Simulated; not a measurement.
# The cost of calculations on CH2BNO2

CH2BNO2 has 7 atoms, and is taken here with a charge of +1 and with spin multiplicity 2. A run at the PBE0-DH/def2-SVPD level (122 basis functions) took 5.5 s, on 2 threads of an Arm Neoverse V2. Every run below took under ten seconds.

Neighbour distances include: C–O 1.19 Å, C–N 1.41 Å, B–O 1.34 Å, B–N 1.40 Å. Single points, computed with an electronic-structure code. Settings: unrestricted. Each one ran with 2 threads of an Arm Neoverse V2.
- wPBEh (def2-TZVPP, 183 functions): 4.9 s; energy −268.88044 hartree
- PBE0-DH (def2-SVPD, 122 functions; 5 frozen orbitals): 5.5 s; energy −268.52913 hartree

No ratio is drawn from the two times, since the runs differ in settings.

The PBE0-DH/def2-SVPD run was launched with `dft run in.yaml --threads 2 --pin off --events-out ev --progress --plain --max-ram 4352MiB`.

Times are wall-clock times, each measured once on a host shared with other jobs, which makes it rough. The program was a development build of December 2026, and later builds may differ in speed. Unless noted, its times include a search for a lower state from other starts. The results hold for the settings shown, and need not be converged.
